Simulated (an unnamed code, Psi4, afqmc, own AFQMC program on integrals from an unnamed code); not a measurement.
Timings for HS: PBE, CCSDT(Q) and more

HS has 2 atoms, and is taken here as neutral and with spin multiplicity 2. A run at the CCSDT(Q)/cc-pV(Q+d)Z level (94 basis functions) finished in 4.2 s in the unnamed code, on one NVIDIA H100 GPU and 2 threads of an AMD EPYC 7R13 (Zen 3).

Neighbour distances: S–H 1.34 Å. Single points, run with the unnamed code.

Method    Basis                       Energy (hartree)  Correlation energy (hartree)  Wall time  Hardware                                            Notes
PBE       cc-pV(Q+d)Z (94 functions)  −398.58778        –                             0.94 s     1 thread, AMD EPYC 7R13 (Zen 3)                     unrestricted
r²SCAN    cc-pV(Q+d)Z (94 functions)  −398.73514        –                             1.8 s      1 thread, AMD EPYC 7R13 (Zen 3)                     unrestricted
HF        cc-pV(Q+d)Z (94 functions)  −398.10989        –                             0.43 s     1 thread, AMD EPYC 7R13 (Zen 3)                     unrestricted
B3LYP     cc-pV(Q+d)Z (94 functions)  −398.78514        –                             0.91 s     1 thread, AMD EPYC 7R13 (Zen 3)                     unrestricted
HSE06     cc-pV(Q+d)Z (94 functions)  −398.61544        –                             1.2 s      1 thread, AMD EPYC 7R13 (Zen 3)                     unrestricted
PBE0      cc-pV(Q+d)Z (94 functions)  −398.62305        –                             0.79 s     1 thread, AMD EPYC 7R13 (Zen 3)                     unrestricted
B2PLYP    cc-pV(Q+d)Z (94 functions)  −398.64172        –                             1.4 s      1 thread, AMD EPYC 7R13 (Zen 3)                     5 frozen orbitals; unrestricted
RPA@PBE   cc-pV(Q+d)Z (94 functions)  −398.41857        −0.31846                      1.5 s      1 thread, AMD EPYC 7R13 (Zen 3)                     5 frozen orbitals; unrestricted
CCSD(T)   cc-pV(Q+d)Z (94 functions)  −398.30559        −0.19569                      4.3 s      1 thread, AMD EPYC 7R13 (Zen 3)                     5 frozen orbitals; unrestricted
CCSDT(Q)  cc-pV(Q+d)Z (94 functions)  −398.30673        −0.19683                      4.2 s      1 × NVIDIA H100 + 2 threads, AMD EPYC 7R13 (Zen 3)  5 frozen orbitals; unrestricted
CCSDTQ    6-31G* (21 functions)       −398.18506        −0.12077                      10 s       1 thread, AMD EPYC 7R13 (Zen 3)                     5 frozen orbitals; unrestricted
full CI   cc-pV(D+d)Z (28 functions)  −398.23054        –                             21 s       1 thread, AMD EPYC 7R13 (Zen 3)                     5 frozen orbitals; restricted open-shell

No ratio to PBE/cc-pV(Q+d)Z is drawn for the higher levels, because of different hardware or settings or searches for a lower state. CCSDT(Q)/cc-pV(Q+d)Z lies 1.14 millihartree below CCSD(T)/cc-pV(Q+d)Z.

Neighbour distances at the start: S–H 1.35 Å. Geometry optimisations, run with the unnamed code. Settings: unrestricted.

Method    Basis                      Energy (hartree)  Correlation energy (hartree)  Dipole (D)  Wall time  Hardware                                                 Notes
PBE-D4    def2-TZVPP (56 functions)  −398.57841        –                             0.84        2.9 s      1 thread, Arm Neoverse V1
B3LYP-D4  def2-TZVPP (56 functions)  −398.77530        –                             0.84        2.5 s      1 thread, Arm Neoverse V1
B2PLYP    def2-TZVPP (56 functions)  −398.62676        –                             –           7.9 s      1 thread, Arm Neoverse V1                                5 frozen orbitals
MP2       def2-TZVPP (56 functions)  −398.25037        −0.15154                      –           1.9 s      1 thread, Arm Neoverse V1                                5 frozen orbitals
CCSD(T)   cc-pV(T+d)Z                −398.28902        −0.18287                      –           19 s       2 threads, Intel Xeon at 2.5 GHz (Skylake/Cascade Lake)  5 frozen orbitals

No ratio to PBE-D4/def2-TZVPP is drawn for the higher levels, because of different hardware or settings or possibly different numbers of steps.

Neighbour distances: S–H 1.35 Å. Single point, run with afqmc (an in-house AFQMC program). Settings: def2-SVP (23 functions); unrestricted; 7 correlated electrons; integrals made beforehand. AFQMC/HF (phaseless, with the HF trial state; statistical error 0.48 millihartree) result: energy −398.09240 hartree.

Neighbour distances: S–H 1.35 Å. Single points, run with Psi4 1.11. Settings: def2-TZVPPD (68 functions); unrestricted. Each run used 1 thread of an Intel Xeon at 2.5 GHz (Skylake/Cascade Lake).

Method      Energy (hartree)  Correlation energy (hartree)  Dipole (D)  Notes
BLYP        −398.75490        –                             0.72        also forces
TPSS        −398.77851        –                             0.76        also forces
HF          −398.09950        –                             0.84
B3LYP       −398.77605        –                             0.75        also forces
DSD-PBEP86  −398.45058        –                             –           5 frozen orbitals; density fitting for correlation
MP2         −398.25201        −0.15251                      –           5 frozen orbitals
MP3         −398.27466        −0.17517                      –           5 frozen orbitals
CCSD(T)     −398.28354        −0.18404                      –           5 frozen orbitals

MP2 gives 83 % of the correlation energy of CCSD(T).

The CCSDT(Q)/cc-pV(Q+d)Z run was launched with:
    dft run in.yaml --threads 2 --pin off --events-out ev --progress --plain --max-ram 34560MiB --backend cuda --devices 0, --max-vram 37GiB

Times are wall-clock times, each measured once on a host shared with other jobs, which makes it rough. Other jobs may have used the GPU too. The times of the unnamed code are those of a development build of December 2026. Unless noted, its times include a search for a lower state from other starts. Results belong to these settings; their convergence is not shown here.
